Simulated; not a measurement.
# What PBE and CCSD(T) cost for C4H7FS

C4H7FS (SMILES CC=C(F)CS) has 13 atoms, and is taken here as neutral and with spin multiplicity 1. A run at the CCSD(T)/def2-TZVPP level (295 basis functions) needed 4.8 s, on one NVIDIA H100 GPU and 2 threads of an AMD EPYC 7R13 (Zen 3). Every run below took under ten seconds.

Neighbour distances include: C–S 1.82 Å, C–F 1.35 Å, C–C 1.32 to 1.49 Å, S–H 1.34 Å. Single points, computed with an electronic-structure code. Each one ran with one NVIDIA H100 GPU and 2 threads of an AMD EPYC 7R13 (Zen 3).

| Method | Basis | Energy (hartree) | Correlation energy (hartree) | HOMO–LUMO gap (eV) | Dipole (D) | Wall time | Notes |
| --- | --- | --- | --- | --- | --- | --- | --- |
| PBE-D4 | def2-TZVPP (295 functions) | −654.29927 | – | 4.72 | 1.57 | 2.1 s | also forces |
| r²SCAN-D4 | def2-TZVPP (295 functions) | −654.60607 | – | 5.19 | 1.64 | 2.3 s | also forces |
| PBE0-D4 | def2-TZVPP (295 functions) | −654.35101 | – | 6.96 | – | 1.6 s |  |
| ωB97M-V | def2-TZVPP (295 functions) | −654.64255 | – | 11.26 | 1.58 | 3.5 s | also forces |
| ωB97X-V | def2-TZVPP (295 functions) | −654.63036 | – | 11.56 | – | 2.8 s |  |
| B2PLYP | def2-TZVPP (295 functions) | −654.44085 | – | – | – | 2.2 s | 10 frozen orbitals |
| MP2 | def2-QZVPP (565 functions) | −653.80473 | −1.17247 | – | – | 5.0 s | 10 frozen orbitals |
| CCSD(T) | def2-TZVPP (295 functions) | −653.79862 | −1.18898 | – | – | 4.8 s | 10 frozen orbitals |

No ratio to PBE-D4/def2-TZVPP is drawn for the higher levels, because of different settings or a GPU on a shared host.

The CCSD(T)/def2-TZVPP run was launched with `dft run in.yaml --threads 2 --pin off --events-out ev --progress --plain --max-ram 22528MiB --backend cuda --devices 0, --max-vram 18GiB`.

Each time is the wall time of a single run on a shared host, where other jobs can slow it. Other jobs may have used the GPU too. The program was a development build of December 2026, and later builds may differ in speed. Unless noted, its times include a search for a lower state from other starts. Results belong to these settings; their convergence is not shown here.
